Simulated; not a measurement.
# Sr8Sn7O24 at 2 levels of theory: results, times and hardware

The system is a supercell of composition Sr8Sn7O24 with a charge of −2 per cell. A run at the HSE06 level (39 atoms, 1×1×1 shifted k mesh) needed 27 s, on one NVIDIA H100 GPU and 2 threads of an AMD EPYC 7R13 (Zen 3). Every run below took under a minute.

Cell: 39 atoms, edges of 8.117 Å, angles of 90°, 13.71 Å³ per atom. Single point with forces, populations and analysis of states, computed with an electronic-structure code. Settings: plane waves to 420 eV with PAW; a 1×1×1 shifted k mesh; spin-polarised; symmetry off. HSE06 took 27 s on one NVIDIA H100 GPU and 2 threads of an AMD EPYC 7R13 (Zen 3). Result: gap 0.63 eV, largest force 0.302 eV/Å, net moment 2.00 μB.

At one k point in this cell, the results of HSE06 may be off.

Starting cell: 39 atoms, edges of 8.117 Å, angles of 90°, 13.71 Å³ per atom. Its atoms' positions may differ from those above. Relaxation of the atoms, run with an electronic-structure code. Further output: populations. Settings: plane waves to 420 eV with PAW; a 1×1×1 shifted k mesh; no spin polarisation; symmetry off. PBEsol took 34 s on one NVIDIA H100 GPU and 2 threads of an AMD EPYC 7R13 (Zen 3). Result: gap 0.02 eV.

The HSE06 run was launched with `dft run in.yaml --threads 2 --pin off --max-ram 19000MiB --runs-dir r --events-out ev --progress --plain --backend cuda --devices 0, --max-vram 18GiB`.

Times are wall-clock times, each measured once on a shared host, where other jobs can slow it. Other jobs may have used the GPU too. The program was a development build of December 2026, and later builds may differ in speed. With spin, its times can include a search for a lower state. Gaps lie between the cell's highest filled and lowest empty level on the k mesh. The 1×1×1 mesh is coarse, and a denser one would cost more. Results belong to these settings; their convergence is not shown here.
